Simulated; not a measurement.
# B5H8Br at 9 levels of theory: results, times and hardware

B5H8Br has 14 atoms, and is taken here as neutral and with spin multiplicity 1. A run at the CCSD(T)/def2-SVP level (142 basis functions) needed 15 s, on 4 threads of an Intel Xeon at 2.6 GHz, building on an earlier run. Every run below took under a minute.

Neighbour distances: B–Br 1.94 Å, B–B 1.70 to 1.81 Å, B–H 1.20 to 1.39 Å. Single points, computed with an electronic-structure code. Settings: no search from other starts. Hardware for each run: 4 threads of an Intel Xeon at 2.6 GHz.

| Method | Basis | Energy (hartree) | Correlation energy (hartree) | HOMO–LUMO gap (eV) | Dipole (D) | Wall time | Notes |
| --- | --- | --- | --- | --- | --- | --- | --- |
| PBE-D4 | def2-TZVP (251 functions) | −2702.69323 | – | 5.32 | 2.45 | 3.5 s | started from an earlier run; also forces |
| r²SCAN-D4 | def2-TZVP (251 functions) | −2703.19052 | – | 5.83 | – | 5.0 s | started from an earlier run |
| HF | STO-3G (51 functions) | −2671.10066 | – | 15.08 | – | 0.25 s |  |
| B3LYP-D4 | def2-TZVP (251 functions) | −2703.34462 | – | 6.99 | – | 3.9 s | started from an earlier run |
| BHLYP-D4 | def2-TZVP (251 functions) | −2703.19914 | – | 9.45 | – | 4.2 s | started from an earlier run |
| PBE0-D4 | def2-TZVP (251 functions) | −2702.82213 | – | 7.38 | – | 4.0 s | started from an earlier run |
| B2PLYP | def2-TZVP (251 functions) | −2702.73799 | – | – | – | 7.0 s | 14 frozen orbitals; started from an earlier run |
| MP2 | def2-TZVP (251 functions) | −2701.36707 | −0.87368 | – | – | 4.2 s | 14 frozen orbitals; started from an earlier run |
| CCSD(T) | def2-SVP (142 functions) | −2700.88295 | −0.83104 | – | – | 15 s | 14 frozen orbitals; started from an earlier run |

No ratio to PBE-D4/def2-TZVP is drawn for the higher levels, since the runs differ in settings.

The CCSD(T)/def2-SVP run was launched with `dft run in.yaml --threads 4 --pin off --events-out ev --progress --plain --max-ram 4787MiB`.

Times are wall-clock times, each measured once on a host shared with other jobs, which makes it rough. The times of the program are those of a development build of December 2026. The results hold for the settings shown, and need not be converged.
